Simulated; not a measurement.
# How long does CCSD(T) take for C5H6GeN2?

C5H6GeN2 (SMILES C#Cc1cn[c]([GeH3])[nH]1) has 14 atoms, and is taken here as neutral and with spin multiplicity 1. A run at the CCSD(T)/def2-SVP level (160 basis functions) took 2.8 min, on 2 threads of an Intel Xeon at 2.5 GHz (Skylake/Cascade Lake). Every run below took under five minutes.

Neighbour distances include: Ge–C 1.95 Å, C–N 1.34 to 1.39 Å, C–C 1.23 to 1.41 Å, Ge–H 1.55 Å. Single points, run with an electronic-structure code. Hardware for each run: 2 threads of an Intel Xeon at 2.5 GHz (Skylake/Cascade Lake).

| Method | Basis | Energy (hartree) | Correlation energy (hartree) | Wall time | Notes |
| --- | --- | --- | --- | --- | --- |
| MP2 | def2-TZVPP (349 functions) | −2378.55772 | −1.43621 | 55 s | 16 frozen orbitals |
| CCSD(T) | def2-SVP (160 functions) | −2377.80646 | −1.28432 | 2.8 min | 16 frozen orbitals |

No cost ratio is given, since the runs differ in settings.

Another geometry was used too. Neighbour distances include: Ge–C 1.93 Å, C–N 1.31 to 1.37 Å, C–C 1.20 to 1.40 Å, Ge–H 1.48 to 1.50 Å. Single point, run with an electronic-structure code. Settings: def2-SVP (160 functions); no search from other starts. r²SCAN-D4 took 6.0 s on 2 threads of an Intel Xeon at 2.5 GHz (Skylake/Cascade Lake). Result: energy −2379.90570 hartree, HOMO–LUMO gap 4.35 eV.

The CCSD(T)/def2-SVP run was launched with `dft run input.yaml --threads 2 --pin off --max-ram 5220MiB --events-out events.jsonl --progress --plain --runs-dir runs`.

Each time is the wall time of a single run on a host shared with other jobs, which makes it rough. The program was a development build of December 2026, and later builds may differ in speed. Unless noted, its times include a search for a lower state from other starts. The results hold for the settings shown, and need not be converged.
